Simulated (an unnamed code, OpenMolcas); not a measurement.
RuO4: results and run times by method

RuO4 has 5 atoms, and is taken here with a charge of +1 and with spin multiplicity 2. A run at the MP2/def2-SVP level (87 basis functions) finished in 1.8 min in the unnamed code, on 1 thread of an Arm Neoverse V2.

Neighbour distances: Ru–O 1.63 to 1.73 Å. Single points, run with the unnamed code. Settings: unrestricted; core potential. Each run used 4 threads of an Intel Xeon at 2.5 GHz (Skylake/Cascade Lake).

Method     Basis                    Energy (hartree)  Wall time  Notes
LDA        def2-TZVPP               −393.23817        21 s
PBE-D4     def2-TZVPP               −395.25152        42 s
r²SCAN-D4  def2-TZVPP               −395.39314        58 s
B3LYP-D4   def2-TZVPP               −395.46347        20 s
PBE0-D4    def2-SVP (87 functions)  −394.67621        5.7 s
ωB97M-V    def2-TZVPP               −395.22031        58 s
B2PLYP     def2-TZVPP               −395.19046        3.1 min    4 frozen orbitals

No ratio to PBE-D4/def2-TZVPP is drawn for the higher levels, because of different settings or searches for a lower state. ⟨S²⟩ of the unrestricted determinant reaches 1.42, against 0.75 for a pure spin state.

Another geometry was used too. Neighbour distances: Ru–O 1.66 Å. Single points, run with the unnamed code. Settings: def2-SVP (87 functions); unrestricted; core potential. Each one ran with 1 thread of an Arm Neoverse V2.

Method  Energy (hartree)  Correlation energy (hartree)  Wall time  Notes
PBE     −394.83351        –                             2.2 min
HF      −392.62159        –                             1.9 min
MP2     −393.71711        −1.09552                      1.8 min    4 frozen orbitals

No ratio to PBE is drawn for MP2, because of searches for a lower state. ⟨S²⟩ of the unrestricted determinant reaches 2.70, against 0.75 for a pure spin state.

The geometry is the same as just above. Single points, computed with OpenMolcas 26.06. Settings: def2-SVP (87 functions); unrestricted; core potential. Each one ran with 1 thread of an Arm Neoverse V1.

Method  Energy (hartree)
revPBE  −395.07366
HF      −392.59905
PBE0    −394.66111

⟨S²⟩ of the unrestricted determinant reaches 2.71, against 0.75 for a pure spin state.

The MP2/def2-SVP run was launched with:
    dft run run.yaml --threads 1 --pin off --max-ram 3480MiB --events-out events.jsonl --progress --plain --runs-dir runs

Each time is the wall time of a single run on a host shared with other jobs, which makes it rough. The unnamed code was a development build of December 2026, and later builds may differ in speed. Unless noted, its times include a search for a lower state from other starts. Results belong to these settings; their convergence is not shown here.
